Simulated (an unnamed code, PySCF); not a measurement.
C4H10GeS: results and run times by method

C4H10GeS (SMILES C[S][GeH2][CH]1CC1) has 16 atoms, and is taken here as neutral and with spin multiplicity 1. A TDDFT calculation at the B3LYP/def2-SVPD level (225 basis functions) finished in PySCF.

Neighbour distances include: Ge–S 2.22 Å, Ge–C 1.96 Å, C–S 1.83 Å, C–C 1.49 to 1.50 Å. Single points, run with the unnamed code. Each run used 4 threads of an Arm Neoverse V1.

Method     Basis                     Energy (hartree)  Wall time  Notes
r²SCAN-D4  def2-SVP (156 functions)  −2632.99243       2.4 s      no search from other starts
HF         STO-3G (57 functions)     −2600.39274       0.26 s

No ratio is drawn from the two times, since the runs differ in settings.

Another geometry was used too. Neighbour distances include: Ge–S 2.22 Å, Ge–C 1.94 Å, C–S 1.82 Å, C–C 1.49 to 1.51 Å. TDDFT calculation with polarisability, computed with PySCF 2.14.0 (with in-house routines). Settings: def2-SVPD (225 functions); density fitting; continuum solvent, benzene; B3LYP (6 singlets). Result: lowest singlet excitation 5.28 eV, HOMO–LUMO gap 6.39 eV.

The r²SCAN-D4/def2-SVP run was launched with:
    dft run input.yaml --threads 4 --pin off --max-ram 7830MiB --events-out events.jsonl --progress --plain --runs-dir runs

Each time is the wall time of a single run on a shared host, where other jobs can slow it. The times of the unnamed code are those of a development build of December 2026. Unless noted, its times include a search for a lower state from other starts. The results hold for the settings shown, and need not be converged.
